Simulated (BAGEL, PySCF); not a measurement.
# How long does MP2 take for GeH2BrF?

GeH2BrF has 5 atoms, and is taken here with a charge of +1 and with spin multiplicity 2. A run at the MP2/cc-pVTZ level (144 basis functions) needed 38 s in PySCF, on 1 thread of an Intel Xeon 6975P-C (Granite Rapids). Every run below took under a minute.

Neighbour distances: Ge–Br 2.29 Å, Ge–F 1.73 Å, Ge–H 1.53 Å. Single point, run with PySCF 2.14.0. Settings: cc-pVTZ (144 functions); unrestricted. MP2 (19 frozen orbitals) took 38 s on 1 thread of an Intel Xeon 6975P-C (Granite Rapids). Result: energy −4748.85270 hartree, correlation energy −0.63760 hartree.

The geometry is the same as above. Single point, computed with BAGEL 1.2.2. Settings: aug-cc-pVDZ (113 functions); restricted open-shell; density fitting with qzvpp-jkfit. HF took 9.3 s on 1 thread of an Arm Neoverse V1. Result: energy −4748.03433 hartree.

The MP2/cc-pVTZ run was launched with `OMP_NUM_THREADS=1 python run.py`.

Each time is the wall time of a single run on a host shared with other jobs, which makes it rough. The results hold for the settings shown, and need not be converged.
